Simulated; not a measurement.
# How long does HSE06 take for PdS?

The system is a crystal of composition PdS. A run at the HSE06 level (2 atoms, 4×4×4 k mesh) finished in 20 s, on one NVIDIA H100 GPU and 2 threads of an AMD EPYC 7R13 (Zen 3). Every run below took under five minutes.

Cell: 2 atoms, space group P4mm, edges of 3.202, 3.202 and 4.078 Å, angles of 90°, 20.90 Å³ per atom. Single points with forces and stress, computed with an electronic-structure code. Settings: plane waves to 420 eV with PAW; no spin polarisation.

| Method | k mesh | Gap (eV) | Pressure (GPa) | Largest force (eV/Å) | Wall time | Hardware | Notes |
| --- | --- | --- | --- | --- | --- | --- | --- |
| PBE | 8×8×7 | none | 0.1 | 0.061 | 2.8 s | 1 thread, Intel Xeon at 2.3 GHz | also fields on a grid |
| HSE06 | 4×4×4 | none | −1.5 | 0.543 | 20 s | 1 × NVIDIA H100 + 2 threads, AMD EPYC 7R13 (Zen 3) | also bands on a path |
| PBE0 | 4×4×4 | none | −1.6 | 0.551 | 26 s | 1 × NVIDIA H100 + 2 threads, AMD EPYC 7R13 (Zen 3) |  |
| PBEsol0 | 4×4×4 | none | −4.7 | 0.688 | 28 s | 1 × NVIDIA H100 + 2 threads, AMD EPYC 7R13 (Zen 3) |  |

No ratio to PBE is drawn for HSE06, PBE0 or PBEsol0, since the runs differ in hardware and settings.

The starting cell is the same as above. Relaxation of cell and atoms, computed with an electronic-structure code. Further output: fields on a grid. Settings: plane waves to 420 eV with PAW; a 4×4×4 k mesh; no spin polarisation. B3LYP took 4.2 min on one NVIDIA H100 GPU and 2 threads of an AMD EPYC 7R13 (Zen 3). Result: relaxed volume 29.95 Å³/atom, no gap.

Each time is the wall time of a single run on a shared host, where other jobs can slow it. Other jobs may have used the GPU too. The program was a development build of December 2026, and later builds may differ in speed. The 4×4×4 mesh is coarse, and a denser one would cost more. The results hold for the settings shown, and need not be converged.
